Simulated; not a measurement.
# The cost of calculations on Hg6Se6

Hg6Se6 has 12 atoms, and is taken here as neutral and with spin multiplicity 3, which need not be its ground state. A run at the r²SCAN-D4/def2-SVP level (384 basis functions) took 60 s, on 4 threads of an Intel Xeon 6975P-C (Granite Rapids), building on an earlier run. Every run below took under five minutes.

Neighbour distances: Hg–Hg 3.21 to 3.30 Å, Hg–Se 2.48 to 2.55 Å, Se–Se 2.34 to 2.35 Å. Single points, computed with an electronic-structure code. Settings: def2-SVP (384 functions); unrestricted; no search from other starts; core potential. Each one ran with 4 threads of an Intel Xeon 6975P-C (Granite Rapids).
- PBE-D4: 32 s; energy −15326.84622 hartree
- r²SCAN-D4 (started from an earlier run): 60 s; energy −15329.13317 hartree

No cost ratio is given, since the runs differ in settings.

The r²SCAN-D4 run was launched with `dft run in.yaml --threads 4 --pin off --events-out ev --progress --plain --max-ram 6963MiB`.

Times are wall-clock times, each measured once on a shared host, where other jobs can slow it. The times of the program are those of a development build of December 2026. The results hold for the settings shown, and need not be converged.
